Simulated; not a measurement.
# Timings for C4H8AlCl: r²SCAN, CCSD(T) and more

C4H8AlCl (SMILES [Cl][Al]1[CH2]CC[CH2]1) has 14 atoms, and is taken here as neutral and with spin multiplicity 1. A run at the CCSD(T)/def2-SVP level (132 basis functions) took 11 s, on 4 threads of an Arm Neoverse V2.

Neighbour distances: Al–Cl 2.12 Å, Al–C 1.97 Å, C–C 1.55 Å, C–H 1.11 Å. Single points, run with an electronic-structure code. Each run used 4 threads of an Arm Neoverse V2.

| Method | Basis | Energy (hartree) | Correlation energy (hartree) | HOMO–LUMO gap (eV) | Dipole (D) | Wall time | Notes |
| --- | --- | --- | --- | --- | --- | --- | --- |
| PBE0 | def2-SVPD (195 functions) | −859.17309 | – | 6.41 | 1.83 | 4.2 s | also forces |
| MP2 | def2-TZVPP (320 functions) | −858.64715 | −0.95114 | – | – | 6.0 s | 14 frozen orbitals |
| CCSD(T) | def2-SVP (132 functions) | −858.13513 | −0.84736 | – | – | 11 s | 14 frozen orbitals |

No ratio to PBE0/def2-SVPD is drawn for MP2/def2-TZVPP or CCSD(T)/def2-SVP, since the runs differ in settings.

Another geometry was used too. Neighbour distances: Al–Cl 2.03 Å, Al–C 2.00 Å, C–C 1.54 Å, C–H 1.09 to 1.10 Å. Single point, run with an electronic-structure code. Settings: def2-SVP (132 functions); no search from other starts. r²SCAN-D4 took 1.6 s on 4 threads of an Arm Neoverse V2. Result: energy −859.45481 hartree.

The CCSD(T)/def2-SVP run was launched with `dft run input.yaml --threads 4 --pin off --max-ram 7830MiB --events-out events.jsonl --progress --plain --runs-dir runs`.

Times are wall-clock times, each measured once on a shared host, where other jobs can slow it. The program was a development build of December 2026, and later builds may differ in speed. Unless noted, its times include a search for a lower state from other starts. The results hold for the settings shown, and need not be converged.
